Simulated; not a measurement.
# C6H5BF2 at 3 levels of theory: results, times and hardware

C6H5BF2 (SMILES FBc1cccc(F)c1) has 14 atoms, and is taken here as neutral and with spin multiplicity 1. A run at the CCSD(T)/def2-SVP level (151 basis functions) took 43 s, on 4 threads of an Arm Neoverse V2. Every run below took under a minute.

Neighbour distances include: C–F 1.34 Å, B–F 1.33 Å, C–C 1.39 to 1.41 Å, B–C 1.55 Å. Single points, run with an electronic-structure code. Each run used 4 threads of an Arm Neoverse V2.

| Method | Basis | Energy (hartree) | Correlation energy (hartree) | Wall time | Notes |
| --- | --- | --- | --- | --- | --- |
| MP2 | def2-TZVPP (349 functions) | −455.44237 | −1.52090 | 9.6 s | 9 frozen orbitals |
| CCSD(T) | def2-SVP (151 functions) | −454.69731 | −1.30295 | 43 s | 9 frozen orbitals |

No ratio is drawn from the two times, since the runs differ in settings.

Another geometry was used too. Neighbour distances include: C–F 1.35 Å, B–F 1.32 Å, C–C 1.38 to 1.40 Å, B–C 1.56 Å. Single point, run with an electronic-structure code. Settings: def2-SVP (151 functions); no search from other starts. r²SCAN-D4 took 1.8 s on 4 threads of an Arm Neoverse V2. Result: energy −455.66121 hartree.

The CCSD(T)/def2-SVP run was launched with `dft run input.yaml --threads 4 --pin off --max-ram 7830MiB --events-out events.jsonl --progress --plain --runs-dir runs`.

Each time is the wall time of a single run on a shared host, where other jobs can slow it. The program was a development build of December 2026, and later builds may differ in speed. Unless noted, its times include a search for a lower state from other starts. Results belong to these settings; their convergence is not shown here.
